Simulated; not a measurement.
# How long does CCSD(T) take for CH7NO2Si2?

CH7NO2Si2 (SMILES O=CN([SiH3])[SiH2]O) has 13 atoms, and is taken here as neutral and with spin multiplicity 1. A run at the CCSD(T)/def2-SVP level (127 basis functions) needed 59 s, on 2 threads of an AMD EPYC (Zen 3). Every run below took under five minutes.

Neighbour distances include: Si–O 1.65 Å, Si–N 1.77 to 1.80 Å, C–O 1.22 Å, C–N 1.37 Å. Single points, computed with an electronic-structure code. Each one ran with 2 threads of an AMD EPYC (Zen 3).

| Method | Basis | Energy (hartree) | Correlation energy (hartree) | Wall time | Notes |
| --- | --- | --- | --- | --- | --- |
| MP2 | def2-TZVPP (306 functions) | −825.30591 | −1.08265 | 50 s | 14 frozen orbitals |
| CCSD(T) | def2-SVP (127 functions) | −824.65144 | −0.93863 | 59 s | 14 frozen orbitals |

No cost ratio is given, since the runs differ in settings.

Another geometry was used too. Neighbour distances include: Si–O 1.62 Å, Si–N 1.75 to 1.78 Å, C–O 1.22 Å, C–N 1.33 Å. Single point, run with an electronic-structure code. Settings: def2-SVP (127 functions); no search from other starts. r²SCAN-D4 took 7.8 s on 2 threads of an AMD EPYC (Zen 3). Result: energy −826.03192 hartree, HOMO–LUMO gap 5.70 eV.

The CCSD(T)/def2-SVP run was launched with `dft run input.yaml --threads 2 --pin off --max-ram 5220MiB --events-out events.jsonl --progress --plain --runs-dir runs`.

Times are wall-clock times, each measured once on a shared host, where other jobs can slow it. The program was a development build of December 2026, and later builds may differ in speed. Unless noted, its times include a search for a lower state from other starts. Results belong to these settings; their convergence is not shown here.
